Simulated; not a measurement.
# The cost of calculations on Au3

Au3 has 3 atoms, and is taken here as neutral and with spin multiplicity 4, which need not be its ground state. A run at the CCSD(T)/def2-TZVP level (120 basis functions) needed 30 s, on 4 threads of an Arm Neoverse V2, building on an earlier run. Every run below took under a minute.

Neighbour distances: Au–Au 2.62 Å. Single points, computed with an electronic-structure code. Settings: def2-TZVP (120 functions); unrestricted; no search from other starts; core potential; started from an earlier run. Each one ran with 4 threads of an Arm Neoverse V2.

| Method | Energy (hartree) | Correlation energy (hartree) | Wall time | Notes |
| --- | --- | --- | --- | --- |
| PBE-D4 | −407.31031 | – | 2.4 s |  |
| revPBE-D4 | −407.44583 | – | 2.2 s |  |
| r²SCAN-D4 | −407.35760 | – | 5.5 s |  |
| B3LYP-D4 | −407.32271 | – | 3.6 s |  |
| BHLYP-D4 | −406.74204 | – | 4.3 s |  |
| CAM-B3LYP-D4 | −407.01311 | – | 4.5 s |  |
| RPA@PBE | −405.88537 | −1.64838 | 4.7 s | no frozen orbitals |
| CCSD(T) | −405.53338 | −1.23307 | 30 s | no frozen orbitals |

No ratio to PBE-D4 is drawn for the higher levels, because of different settings or a start from an earlier run.

The CCSD(T) run was launched with `dft run in.yaml --threads 4 --pin off --events-out ev --progress --plain --max-ram 3916MiB`.

Times are wall-clock times, each measured once on a host shared with other jobs, which makes it rough. The times of the program are those of a development build of December 2026. Results belong to these settings; their convergence is not shown here.
